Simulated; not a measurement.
# How long does CCSD(T) take for Si4NH12O3Cl?

Si4NH12O3Cl has 21 atoms, and is taken here as neutral and with spin multiplicity 1. A run at the CCSD(T)/def2-TZVPP level (502 basis functions) finished in 1.8 min, on one NVIDIA H100 GPU and 4 threads of an AMD EPYC 7R13 (Zen 3). Every run below took under five minutes.

Neighbour distances include: Si–Cl 2.11 Å, Si–O 1.64 to 1.68 Å, Si–N 2.05 Å, Si–H 1.48 to 1.49 Å. The geometry need not be a minimum. Single points, computed with an electronic-structure code.

| Method | Basis | Energy (hartree) | Correlation energy (hartree) | HOMO–LUMO gap (eV) | Wall time | Hardware | Notes |
| --- | --- | --- | --- | --- | --- | --- | --- |
| BLYP-D4 | def2-TZVPP (502 functions) | −1906.28322 | – | – | 3.9 s | 1 × NVIDIA H100 + 4 threads, AMD EPYC 7R13 (Zen 3) |  |
| PBE-D4 | def2-TZVPP (502 functions) | −1905.22550 | – | – | 3.3 s | 1 × NVIDIA H100 + 4 threads, AMD EPYC 7R13 (Zen 3) |  |
| B97M-V | def2-TZVPP (502 functions) | −1905.84701 | – | – | 6.5 s | 1 × NVIDIA H100 + 4 threads, AMD EPYC 7R13 (Zen 3) |  |
| r²SCAN-D4 | def2-TZVPP (502 functions) | −1906.06548 | – | – | 4.9 s | 1 × NVIDIA H100 + 4 threads, AMD EPYC 7R13 (Zen 3) |  |
| HF | STO-3G (77 functions) | −1879.44839 | – | – | 0.62 s | 4 threads, AMD EPYC 7R13 (Zen 3) |  |
| B3LYP-D4 | def2-TZVPP (502 functions) | −1906.47688 | – | – | 3.7 s | 1 × NVIDIA H100 + 4 threads, AMD EPYC 7R13 (Zen 3) |  |
| PBE0-D4 | def2-TZVPP (502 functions) | −1905.39461 | – | 8.15 | 6.0 s | 1 × NVIDIA H100 + 4 threads, AMD EPYC 7R13 (Zen 3) |  |
| ωB97M-V | def2-TZVPP (502 functions) | −1906.13226 | – | – | 5.5 s | 1 × NVIDIA H100 + 4 threads, AMD EPYC 7R13 (Zen 3) |  |
| B2PLYP | def2-TZVPP (502 functions) | −1905.53179 | – | – | 6.0 s | 1 × NVIDIA H100 + 4 threads, AMD EPYC 7R13 (Zen 3) | 29 frozen orbitals |
| MP2 | def2-QZVPP (938 functions) | −1903.62681 | −1.76072 | – | 8.0 s | 1 × NVIDIA H100 + 4 threads, AMD EPYC 7R13 (Zen 3) | 29 frozen orbitals |
| RPA@PBE | def2-TZVPP (502 functions) | −1904.37775 | −2.70956 | – | 6.0 s | 1 × NVIDIA H100 + 4 threads, AMD EPYC 7R13 (Zen 3) | 29 frozen orbitals |
| CCSD(T) | def2-TZVPP (502 functions) | −1903.57990 | −1.77845 | – | 1.8 min | 1 × NVIDIA H100 + 4 threads, AMD EPYC 7R13 (Zen 3) | 29 frozen orbitals |

No ratio to PBE-D4/def2-TZVPP is drawn for the higher levels, because of different settings or a GPU on a shared host.

The CCSD(T)/def2-TZVPP run was launched with `dft run in.yaml --threads 4 --pin off --events-out ev --progress --plain --max-ram 46080MiB --backend cuda --devices 0, --max-vram 37GiB`.

Each time is the wall time of a single run on a host shared with other jobs, which makes it rough. Other jobs may have used the GPU too. The program was a development build of December 2026, and later builds may differ in speed. Unless noted, its times include a search for a lower state from other starts. The results hold for the settings shown, and need not be converged.
